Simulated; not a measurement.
# Timings for InGa26As27: PBE, HSE06 and more

The system is a supercell of composition InGa26As27. A run at the HSE06 level (54 atoms, 1×1×1 shifted k mesh) needed 48 s, on one NVIDIA H100 GPU and 2 threads of an AMD EPYC 7R13 (Zen 3), building on an earlier run. Every run below took under a minute.

Cell: 54 atoms, edges of 12.017 Å, angles of 60°, 22.72 Å³ per atom. Single points with forces, run with an electronic-structure code. Settings: no spin polarisation. Each one ran with one NVIDIA H100 GPU and 2 threads of an AMD EPYC 7R13 (Zen 3).

| Method | Basis | k mesh | Gap (eV) | Largest force (eV/Å) | Wall time | Notes |
| --- | --- | --- | --- | --- | --- | --- |
| PBE | PAW (an earlier set), 420 eV | 2×2×2 shifted | 1.15 | 0.046 | 16 s | started from an earlier run; also populations and analysis of states |
| r²SCAN | PAW (an earlier set), 500 eV | 2×2×2 shifted | 1.53 | 0.051 | 7.4 s |  |
| HSE06 | PAW (an earlier set), 420 eV | 1×1×1 shifted | – | 0.067 | 48 s | started from an earlier run; also populations and analysis of states |

No ratio to PBE is drawn for r²SCAN or HSE06, since the runs differ in settings. At one k point in this cell, the results of HSE06 may be off.

Each time is the wall time of a single run on a shared host, where other jobs can slow it. Other jobs may have used the GPU too. The times of the program are those of a development build of December 2026. Gaps lie between the cell's highest filled and lowest empty level on the k mesh. The results hold for the settings shown, and need not be converged.
